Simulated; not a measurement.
# C2H7KN: results and run times by method

C2H7KN has 11 atoms, and is taken here with a charge of +1 and with spin multiplicity 1. A run at the CCSD(T)/def2-TZVPPD level (266 basis functions) took 2.1 min, on 4 threads of an Arm Neoverse V2.

Neighbour distances: K–N 2.76 Å, C–N 1.46 Å, N–H 1.02 Å, C–H 1.09 to 1.10 Å. Single points, computed with an electronic-structure code. Each run used 4 threads of an Arm Neoverse V2.

| Method | Basis | Energy (hartree) | Correlation energy (hartree) | HOMO–LUMO gap (eV) | Wall time | Notes |
| --- | --- | --- | --- | --- | --- | --- |
| PBE-D4 | def2-TZVPPD (266 functions) | −734.59473 | – | – | 2.1 s |  |
| revPBE-D4 | def2-TZVPPD (266 functions) | −734.86941 | – | – | 2.5 s |  |
| B97M-V | def2-TZVPPD (266 functions) | −734.83248 | – | – | 9.5 s |  |
| r²SCAN-D4 | def2-TZVPPD (266 functions) | −734.87627 | – | – | 4.2 s |  |
| HF | STO-3G (35 functions) | −725.67208 | – | – | 0.10 s |  |
| B3LYP-D4 | def2-TZVPPD (266 functions) | −735.02549 | – | – | 2.7 s |  |
| PBE0-D4 | def2-TZVPPD (266 functions) | −734.66450 | – | 6.47 | 2.6 s |  |
| ωB97M-V | def2-TZVPPD (266 functions) | −734.89331 | – | – | 11 s |  |
| B2PLYP | def2-TZVPPD (266 functions) | −734.72404 | – | – | 6.0 s | 8 frozen orbitals |
| MP2 | def2-QZVPPD (490 functions) | −734.16733 | −0.81807 | – | 21 s | 8 frozen orbitals |
| CCSD(T) | def2-TZVPPD (266 functions) | −734.13609 | −0.80449 | – | 2.1 min | 8 frozen orbitals |

At the same numerical settings on the same kind of machine, ωB97M-V/def2-TZVPPD took about 5.0 times as long as PBE-D4/def2-TZVPPD, B2PLYP/def2-TZVPPD about 2.8 times and CCSD(T)/def2-TZVPPD about 59 times. No ratio to PBE-D4/def2-TZVPPD is drawn for MP2/def2-QZVPPD, since the runs differ in settings.

The CCSD(T)/def2-TZVPPD run was launched with `dft run in.yaml --threads 4 --pin off --events-out ev --progress --plain --max-ram 9574MiB`.

Each time is the wall time of a single run on a host shared with other jobs, which makes it rough. The program was a development build of December 2026, and later builds may differ in speed. Unless noted, its times include a search for a lower state from other starts. Results belong to these settings; their convergence is not shown here.
